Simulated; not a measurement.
# What PBE and RPA@PBE cost for La5

La5 has 5 atoms, and is taken here as neutral and with spin multiplicity 2. A run at the RPA@PBE/def2-TZVP level (200 basis functions) took 23 s, on 4 threads of an Arm Neoverse V2, building on an earlier run. Every run below took under five minutes.

Neighbour distances: La–La 3.34 to 3.69 Å. Single points, run with an electronic-structure code. Settings: def2-TZVP (200 functions); unrestricted; no search from other starts; core potential; started from an earlier run. Hardware for each run: 4 threads of an Arm Neoverse V2.

| Method | Energy (hartree) | Correlation energy (hartree) | Dipole (D) | Wall time | Notes |
| --- | --- | --- | --- | --- | --- |
| PBE-D4 | −157.88072 | – | 0.08 | 24 s | also forces |
| r²SCAN-D4 | −157.82205 | – | – | 97 s |  |
| CAM-B3LYP-D4 | −157.44546 | – | – | 61 s |  |
| PBE0-D4 | −157.73246 | – | – | 47 s |  |
| PBE-QIDH | −157.34548 | – | – | 1.7 min | no frozen orbitals |
| MP2 | −156.60956 | −1.10093 | – | 16 s | no frozen orbitals |
| RPA@PBE | −157.15134 | −1.77576 | – | 23 s | no frozen orbitals |

No ratio to PBE-D4 is drawn for the higher levels, since the runs differ in settings. ⟨S²⟩ of the unrestricted determinant reaches 5.05, against 0.75 for a pure spin state.

The RPA@PBE run was launched with `dft run in.yaml --threads 4 --pin off --events-out ev --progress --plain --max-ram 4787MiB`.

Each time is the wall time of a single run on a host shared with other jobs, which makes it rough. The program was a development build of December 2026, and later builds may differ in speed. Results belong to these settings; their convergence is not shown here.
